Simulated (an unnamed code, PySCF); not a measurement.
# How long does CCSD(T) take for C6H12?

C6H12 (SMILES CC=CC(C)C) has 18 atoms, and is taken here as neutral and with spin multiplicity 1. A run at the CCSD(T)/def2-TZVPP level (354 basis functions) finished in 15 s in the unnamed code, on one NVIDIA H100 GPU and 2 threads of an AMD EPYC 7R13 (Zen 3).

Neighbour distances: C–C 1.33 to 1.53 Å, C–H 1.09 to 1.10 Å. Single points, run with the unnamed code. Hardware for each run: one NVIDIA H100 GPU and 2 threads of an AMD EPYC 7R13 (Zen 3).

| Method | Basis | Energy (hartree) | Correlation energy (hartree) | HOMO–LUMO gap (eV) | Dipole (D) | Wall time | Notes |
| --- | --- | --- | --- | --- | --- | --- | --- |
| LDA | def2-TZVPP (354 functions) | −233.68512 | – | 5.39 | – | 12 s |  |
| BLYP-D4 | def2-TZVPP (354 functions) | −235.82258 | – | 5.44 | – | 10 s |  |
| B97M-V | def2-TZVPP (354 functions) | −235.94606 | – | 5.96 | – | 11 s |  |
| r²SCAN-D4 | def2-TZVPP (354 functions) | −235.78695 | – | 5.91 | 0.06 | 12 s | also forces |
| HSE06-D4 | def2-TZVPP (354 functions) | −235.63440 | – | 6.80 | – | 14 s |  |
| LC-ωPBE | def2-TZVPP (354 functions) | −235.78621 | – | 12.56 | – | 14 s |  |
| PBE0-D4 | def2-TZVPP (354 functions) | −235.65045 | – | 7.58 | – | 12 s |  |
| B2PLYP | def2-TZVPP (354 functions) | −235.70566 | – | – | – | 8.5 s | 6 frozen orbitals |
| MP2 | def2-QZVPP (702 functions) | −235.37661 | −1.09806 | – | – | 14 s | 6 frozen orbitals |
| RPA@PBE | def2-TZVPP (354 functions) | −235.95329 | −1.74093 | – | – | 21 s | 6 frozen orbitals |
| CCSD(T) | def2-TZVPP (354 functions) | −235.40985 | −1.14224 | – | – | 15 s | 6 frozen orbitals |

No ratio to LDA/def2-TZVPP is drawn for the higher levels, because of different settings or a GPU on a shared host. A busy host probably lengthened these runs.

Another geometry was used too. Neighbour distances: C–C 1.32 to 1.53 Å, C–H 1.08 to 1.10 Å. Single points, run with PySCF 2.14.0. Settings: 6-31G* (108 functions). Each run used 1 thread of an Intel Xeon at 2.7 GHz.

| Method | Energy (hartree) | HOMO–LUMO gap (eV) | Dipole (D) | Notes |
| --- | --- | --- | --- | --- |
| M06-L | −235.79977 | 6.13 | 0.03 |  |
| PBE0 | −235.54695 | 7.93 | 0.01 |  |
| B2PLYP | −235.52899 | – | – | 6 frozen orbitals |

At the same numerical settings on the same kind of machine, B2PLYP took about as long as PBE0.

The CCSD(T)/def2-TZVPP run was launched with `dft run in.yaml --threads 2 --pin off --events-out ev --progress --plain --max-ram 32768MiB --backend cuda --devices 0, --max-vram 18GiB`.

Each time is the wall time of a single run on a shared host, where other jobs can slow it. Other jobs may have used the GPU too. The times of the unnamed code are those of a development build of December 2026. Unless noted, its times include a search for a lower state from other starts. The results hold for the settings shown, and need not be converged.
